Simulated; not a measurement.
# TaMoB2 at 3 levels of theory: results, times and hardware

The system is a crystal of composition TaMoB2. A run at the r²SCAN level (4 atoms, 9×9×9 k mesh) finished in 23 s, on 2 threads of an Arm Neoverse V2.

Cell: 4 atoms, space group Amm2, edges of 3.122, 4.578 and 4.578 Å, angles of 41.2°, 90° and 90°, 10.78 Å³ per atom. Single points with forces, stress and bands on a path, computed with an electronic-structure code. Settings: a 9×9×9 k mesh; no spin polarisation. Each one ran with 2 threads of an Arm Neoverse V2.
- LDA (all-electron LAPW): 64 s; no gap, pressure −10.1 GPa, largest force 0.063 eV/Å
- PBEsol (all-electron LAPW): 61 s; no gap, pressure −4.5 GPa, largest force 0.016 eV/Å
- r²SCAN (plane waves to 500 eV with PAW): 23 s; no gap, pressure −0.7 GPa, largest force 0.028 eV/Å

No ratio to LDA is drawn for r²SCAN, since the runs differ in settings.

The r²SCAN run was launched with `dft run input.yaml --threads 2 --pin off --max-ram 5632MiB --backend cpu --events-out ev --progress --plain --runs-dir out`.

Times are wall-clock times, each measured once on a shared host, where other jobs can slow it. The times of the program are those of a development build of December 2026. Results belong to these settings; their convergence is not shown here.
